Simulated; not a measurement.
# ThIr3B2 at 4 levels of theory: results, times and hardware

The system is a crystal of composition ThIr3B2. A run at the HSE06 level (6 atoms, 6×6×6 k mesh) took 67 s, on 4 threads of an Arm Neoverse V2. Every run below took under five minutes.

Cell: 6 atoms, space group P6/mmm, edges of 5.494, 5.494 and 3.231 Å, angles of 90°, 90° and 120°, 14.08 Å³ per atom. Single points with forces, stress, populations and fields on a grid, run with an electronic-structure code. Settings: no spin polarisation. Each run used 4 threads of an Arm Neoverse V2.

| Method | Basis | k mesh | Gap (eV) | Pressure (GPa) | Wall time | Notes |
| --- | --- | --- | --- | --- | --- | --- |
| PBE | PAW, 420 eV | 6×6×10 | none | 0.0 | 20 s | also bands on a path, DOS and Bader charges |
| r²SCAN | PAW, 500 eV | 6×6×10 | none | −2.8 | 6.9 s |  |
| HSE06 | PAW, 420 eV | 6×6×6 | none | −6.3 | 67 s |  |

No ratio to PBE is drawn for r²SCAN or HSE06, since the runs differ in settings.

Starting cell: 6 atoms, space group P6/mmm, edges of 5.449, 5.449 and 3.230 Å, angles of 90°, 90° and 120°, 13.84 Å³ per atom. Relaxation of cell and atoms, computed with an electronic-structure code. Further output: fields on a grid. Settings: plane waves to 500 eV with PAW; a 6×6×8 k mesh; no spin polarisation. r²SCAN+rVV10 took 52 s on 2 threads of an Arm Neoverse V1. Result: relaxed volume 13.83 Å³/atom, no gap.

The HSE06 run was launched with `dft run input.yaml --threads 4 --pin off --max-ram 8192MiB --backend cpu --events-out ev --progress --plain --runs-dir out`.

Times are wall-clock times, each measured once on a shared host, where other jobs can slow it. The program was a development build of December 2026, and later builds may differ in speed. Some runs may not have reached the lowest state. The results hold for the settings shown, and need not be converged.
